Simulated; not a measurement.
# V2O3 at 2 levels of theory: results, times and hardware

The system is a crystal of composition V2O3. A run at the r²SCAN level (10 atoms, 9×9×8 k mesh) finished in 84 s, on 4 threads of an Intel Xeon Platinum 8488C (Sapphire Rapids). Every run below took under five minutes.

Cell: 10 atoms, space group C2/c, edges of 4.979, 4.979 and 5.543 Å, angles of 118.1°, 118.1° and 60.3°, 10.01 Å³ per atom. Single points with forces, stress, populations and field gradients, run with an electronic-structure code. Settings: a 9×9×8 k mesh; spin-polarised. Hardware for each run: 4 threads of an Intel Xeon Platinum 8488C (Sapphire Rapids).

| Method | Basis | Gap (eV) | Pressure (GPa) | Largest force (eV/Å) | Net moment (μB) | Wall time |
| --- | --- | --- | --- | --- | --- | --- |
| LDA | PAW, 420 eV | none | −20.8 | 0.168 | 4.30 | 39 s |
| r²SCAN | PAW, 500 eV | none | −1.8 | 1.037 | 8.00 | 84 s |

No ratio is drawn from the two times, since the runs differ in settings.

The r²SCAN run was launched with `dft run input.yaml --threads 4 --pin off --max-ram 8192MiB --backend cpu --events-out ev --progress --plain --runs-dir out`.

Each time is the wall time of a single run on a shared host, where other jobs can slow it. The program was a development build of December 2026, and later builds may differ in speed. With spin, its times can include a search for a lower state. The results hold for the settings shown, and need not be converged.
